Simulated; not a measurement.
# Nb15P16 at 3 levels of theory: results, times and hardware

The system is a supercell of composition Nb15P16. A run at the r²SCAN level (31 atoms, 2×2×2 k mesh) needed 7.6 s, on one NVIDIA H100 GPU and 2 threads of an AMD EPYC 7R13 (Zen 3).

Cell: 31 atoms, edges of 6.694, 6.694 and 11.429 Å, angles of 90°, 16.52 Å³ per atom. Single points with forces, run with an electronic-structure code. Settings: a 2×2×2 k mesh; no spin polarisation. Hardware for each run: one NVIDIA H100 GPU and 2 threads of an AMD EPYC 7R13 (Zen 3).

| Method | Basis | Gap (eV) | Largest force (eV/Å) | Wall time |
| --- | --- | --- | --- | --- |
| LDA | PAW (an earlier set), 420 eV | none | 0.171 | 2.5 s |
| PBEsol | PAW (an earlier set), 420 eV | none | 0.075 | 7.3 s |
| r²SCAN | PAW (an earlier set), 500 eV | none | 0.142 | 7.6 s |

No ratio to LDA is drawn for r²SCAN, since the runs differ in settings.

Times are wall-clock times, each measured once on a shared host, where other jobs can slow it. Other jobs may have used the GPU too. The program was a development build of December 2026, and later builds may differ in speed. The 2×2×2 mesh is coarse, and a denser one would cost more. Results belong to these settings; their convergence is not shown here.
